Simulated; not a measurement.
# What PBE0 and B3LYP cost for C2H8NOSb

C2H8NOSb (SMILES CC(N)[O][SbH2]) has 13 atoms, and is taken here as neutral and with spin multiplicity 1. A geometry optimisation at the B3LYP-D4/def2-SVP level (122 basis functions) needed 40 s, on 2 threads of an Intel Xeon 6975P-C (Granite Rapids). Every run below took under a minute.

Neighbour distances at the start include: Sb–O 2.02 Å, C–O 1.43 Å, C–N 1.45 Å, C–C 1.49 Å. Geometry optimisations, computed with an electronic-structure code. Settings: def2-SVP (122 functions); core potential. Hardware for each run: 2 threads of an Intel Xeon 6975P-C (Granite Rapids).

| Method | Energy (hartree) | Dipole (D) | Wall time |
| --- | --- | --- | --- |
| B3LYP-D4 | −451.16901 | 2.03 | 40 s |
| PBE0 | −450.83314 | 2.12 | 32 s |

No ratio is drawn from the two times, since the runs differ in settings.

The B3LYP-D4 run was launched with `dft run input.yaml --threads 2 --pin off --max-ram 3072MiB --backend cpu --events-out ev --progress --plain --runs-dir out`.

Times are wall-clock times, each measured once on a host shared with other jobs, which makes it rough. The program was a development build of December 2026, and later builds may differ in speed. Unless noted, its times include a search for a lower state from other starts. The results hold for the settings shown, and need not be converged.
